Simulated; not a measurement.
# Timings for La2AlGe3: PBE, r²SCAN and more

The system is a crystal of composition La2AlGe3. A relaxation of cell and atoms at the r²SCAN level (6 atoms, 10×10×10 k mesh) took 2.6 min, on 8 threads of an Intel Xeon 6975P-C (Granite Rapids).

Starting cell: 6 atoms, space group Imm2, edges of 8.133 Å, angles of 149°, 148.1° and 45.1°, 24.30 Å³ per atom. Relaxations of cell and atoms, run with an electronic-structure code. Settings: a 10×10×10 k mesh; no spin polarisation. Each run used 8 threads of an Intel Xeon 6975P-C (Granite Rapids).
- PBE (plane waves to 420 eV with PAW; also fields on a grid): 43 s; relaxed volume 24.09 Å³/atom, no gap
- PBEsol (plane waves to 420 eV with PAW; also fields on a grid): 50 s; relaxed volume 23.07 Å³/atom, no gap
- r²SCAN (plane waves to 500 eV with PAW): 2.6 min; relaxed volume 23.98 Å³/atom, no gap

No ratio to PBE is drawn for r²SCAN, since the runs differ in settings.

The r²SCAN run was launched with `dft run input.yaml --threads 8 --pin off --max-ram 14336MiB --backend cpu --events-out ev --progress --plain --runs-dir out`.

Each time is the wall time of a single run on a shared host, where other jobs can slow it. The program was a development build of December 2026, and later builds may differ in speed. Results belong to these settings; their convergence is not shown here.
